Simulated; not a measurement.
# MgSi216 at 2 levels of theory: results, times and hardware

The system is a supercell of composition MgSi216 with a charge of +2 per cell. A run at the HSE06 level (217 atoms, 1×1×1 shifted k mesh) needed 3.8 min, on one NVIDIA GB200 GPU and 8 threads of an Arm Neoverse V2.

Cell: 217 atoms, edges of 16.298 Å, angles of 90°, 19.95 Å³ per atom. Single point with forces, populations and analysis of states, run with an electronic-structure code. Settings: plane waves to 420 eV with PAW; a 1×1×1 shifted k mesh; no spin polarisation; symmetry off. HSE06 took 3.8 min on one NVIDIA GB200 GPU and 8 threads of an Arm Neoverse V2. Result: gap 1.36 eV, largest force 0.116 eV/Å.

Another structure of this composition, at the start: 217 atoms, edges of 16.409 Å, angles of 90°, 20.36 Å³ per atom. Relaxation of the atoms, run with an electronic-structure code. Settings: plane waves to 420 eV with PAW (an earlier set); a 1×1×1 k mesh; no spin polarisation. PBE took 14 s on one NVIDIA H100 GPU and 4 threads of an AMD EPYC 7R13 (Zen 3). Result: gap 0.51 eV.

The HSE06 run was launched with `dft run in.yaml --threads 8 --pin off --max-ram 118750MiB --runs-dir r --events-out ev --progress --plain --backend cuda --devices 0, --max-vram 170GiB`.

Times are wall-clock times, each measured once on a host shared with other jobs, which makes it rough. Other jobs may have used the GPU too. The times of the program are those of a development build of December 2026. Gaps lie between the cell's highest filled and lowest empty level on the k mesh. The results hold for the settings shown, and need not be converged.
